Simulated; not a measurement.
# How long does CCSD(T) take for CH3BSi?

CH3BSi has 6 atoms, and is taken here as neutral and with spin multiplicity 1. A run at the CCSD(T)/def2-TZVPP level (146 basis functions) needed 11 s, on 2 threads of an Arm Neoverse V2. Every run below took under a minute.

Neighbour distances: Si–C 1.75 Å, B–Si 1.89 Å, C–H 1.08 to 1.09 Å, B–H 1.19 Å. Single points, run with an electronic-structure code. Settings: def2-TZVPP (146 functions). Hardware for each run: 2 threads of an Arm Neoverse V2.

| Method | Energy (hartree) | Correlation energy (hartree) | HOMO–LUMO gap (eV) | Wall time | Notes |
| --- | --- | --- | --- | --- | --- |
| PBE-D4 | −353.87900 | – | – | 1.4 s |  |
| r²SCAN-D4 | −354.04544 | – | – | 2.5 s |  |
| B3LYP-D4 | −354.15163 | – | – | 1.5 s |  |
| PBE0-D4 | −353.90436 | – | 3.02 | 1.5 s |  |
| ωB97M-V | −354.05095 | – | – | 5.5 s |  |
| CCSD(T) | −353.51407 | −0.43745 | – | 11 s | 7 frozen orbitals |

With matching settings and hardware, r²SCAN-D4 took about 1.7 times as long as PBE-D4, ωB97M-V about 3.9 times and CCSD(T) about 7.5 times.

The CCSD(T) run was launched with `dft run in.yaml --threads 2 --pin off --events-out ev --progress --plain --max-ram 4352MiB`.

Each time is the wall time of a single run on a shared host, where other jobs can slow it. The times of the program are those of a development build of December 2026. Unless noted, its times include a search for a lower state from other starts. Results belong to these settings; their convergence is not shown here.
